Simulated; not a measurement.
# The cost of calculations on Zn6Se5O

The system is a crystal of composition Zn6Se5O. A relaxation of cell and atoms at the r²SCAN level (12 atoms, 6×6×6 k mesh) finished in 16 min, on 2 threads of an Intel Xeon at 2.5 GHz (Skylake/Cascade Lake).

Starting cell: 12 atoms, space group P31m, edges of 6.344, 6.708 and 6.708 Å, angles of 120°, 90° and 90°, 20.60 Å³ per atom. Relaxation of cell and atoms, run with an electronic-structure code. Settings: plane waves to 500 eV with PAW; a 6×6×6 k mesh; no spin polarisation. r²SCAN took 16 min on 2 threads of an Intel Xeon at 2.5 GHz (Skylake/Cascade Lake). Result: relaxed volume 20.49 Å³/atom, gap 1.12 eV.

Starting cell: 12 atoms, space group P31m, edges of 6.422, 6.790 and 6.790 Å, angles of 120°, 90° and 90°, 21.37 Å³ per atom. Relaxation of cell and atoms, run with an electronic-structure code. Settings: plane waves to 420 eV with PAW; a 6×6×6 k mesh; no spin polarisation. PBE took 4.3 min on 2 threads of an AMD EPYC 7R43 (Zen 3). Result: relaxed volume 21.24 Å³/atom, gap 0.55 eV.

The r²SCAN run was launched with `dft run input.yaml --threads 2 --pin off --max-ram 5120MiB --backend cpu --events-out ev --progress --plain --runs-dir out`.

Each time is the wall time of a single run on a shared host, where other jobs can slow it. The program was a development build of December 2026, and later builds may differ in speed. Gaps are read on the k mesh, which can miss the band edges. The results hold for the settings shown, and need not be converged.
